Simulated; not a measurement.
# Li3WN3: results and run times by method

The system is a crystal of composition Li3WN3. A run at the r²SCAN level (7 atoms, 10×10×10 k mesh) took 30 s, on 1 thread of an Intel Xeon 6975P-C (Granite Rapids).

Cell: 7 atoms, space group Imm2, edges of 5.918 Å, angles of 148.7°, 61.4° and 128.6°, 11.89 Å³ per atom. Single points with forces and stress, run with an electronic-structure code. Settings: a 10×10×10 k mesh; no spin polarisation. Each run used 1 thread of an Intel Xeon 6975P-C (Granite Rapids).
- PBE (plane waves to 420 eV with PAW; also bands on a path, DOS, Bader charges, populations and fields on a grid): 2.2 min; gap 2.16 eV, pressure 0.0 GPa, largest force 0.004 eV/Å
- r²SCAN (plane waves to 500 eV with PAW): 30 s; gap 2.43 eV, pressure −2.8 GPa, largest force 0.535 eV/Å

No ratio is drawn from the two times, since the runs differ in settings.

The r²SCAN run was launched with `dft run input.yaml --threads 1 --pin off --max-ram 2560MiB --backend cpu --events-out ev --progress --plain --runs-dir out`.

Each time is the wall time of a single run on a shared host, where other jobs can slow it. The program was a development build of December 2026, and later builds may differ in speed. Gaps are read on the k mesh, which can miss the band edges. Results belong to these settings; their convergence is not shown here.
